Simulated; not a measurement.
C8H19O3P: results and run times by method

C8H19O3P has 31 atoms, and is taken here with a charge of +1 and with spin multiplicity 2. A run at the PBE0-D4/def2-SVP level (267 basis functions) took 41 s, on 4 threads of an Arm Neoverse V2. Every run below took under a minute.

Neighbour distances include: P–O 1.50 to 1.65 Å, C–P 1.81 Å, C–C 1.53 to 1.54 Å, O–H 0.98 Å. Single points, run with an electronic-structure code. Settings: def2-SVP (267 functions); unrestricted; no search from other starts. Hardware for each run: 4 threads of an Arm Neoverse V2.

Method      Energy (hartree)  Wall time  Notes
PBE-D4      −881.75228        38 s       started from an earlier run
PBE0-D4     −881.81405        41 s
r²SCANh-D4  −882.19490        41 s       started from an earlier run

No ratio to PBE-D4 is drawn for PBE0-D4 or r²SCANh-D4, because of different settings or a start from an earlier run.

The PBE0-D4 run was launched with:
    dft run in.yaml --threads 4 --pin off --events-out ev --progress --plain --max-ram 6963MiB

Times are wall-clock times, each measured once on a host shared with other jobs, which makes it rough. The times of the program are those of a development build of December 2026. The results hold for the settings shown, and need not be converged.
